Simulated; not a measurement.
# Timings for CHLiPSb: PBE0 and CCSD(T)

CHLiPSb has 5 atoms, and is taken here as neutral and with spin multiplicity 1. A run at the CCSD(T)/def2-TZVPP level (156 basis functions) took 2.4 min, on 1 thread of an Arm Neoverse N1. Every run below took under five minutes.

Neighbour distances include: Sb–P 2.78 Å, C–Sb 2.11 Å, Li–Sb 2.56 Å, C–P 1.70 Å. Single points, run with an electronic-structure code. Settings: core potential. Hardware for each run: 1 thread of an Arm Neoverse N1.

| Method | Basis | Energy (hartree) | Correlation energy (hartree) | HOMO–LUMO gap (eV) | Dipole (D) | Wall time | Notes |
| --- | --- | --- | --- | --- | --- | --- | --- |
| PBE0 | def2-TZVPD (162 functions) | −627.64613 | – | 2.69 | 4.19 | 15 s | also forces |
| CCSD(T) | def2-TZVPP (156 functions) | −626.61749 | −0.73893 | – | – | 2.4 min | 10 frozen orbitals |

No cost ratio is given, since the runs differ in settings.

The CCSD(T)/def2-TZVPP run was launched with `dft run input.yaml --threads 1 --pin off --max-ram 2610MiB --events-out events.jsonl --progress --plain --runs-dir runs`.

Each time is the wall time of a single run on a host shared with other jobs, which makes it rough. The times of the program are those of a development build of December 2026. Unless noted, its times include a search for a lower state from other starts. The results hold for the settings shown, and need not be converged.
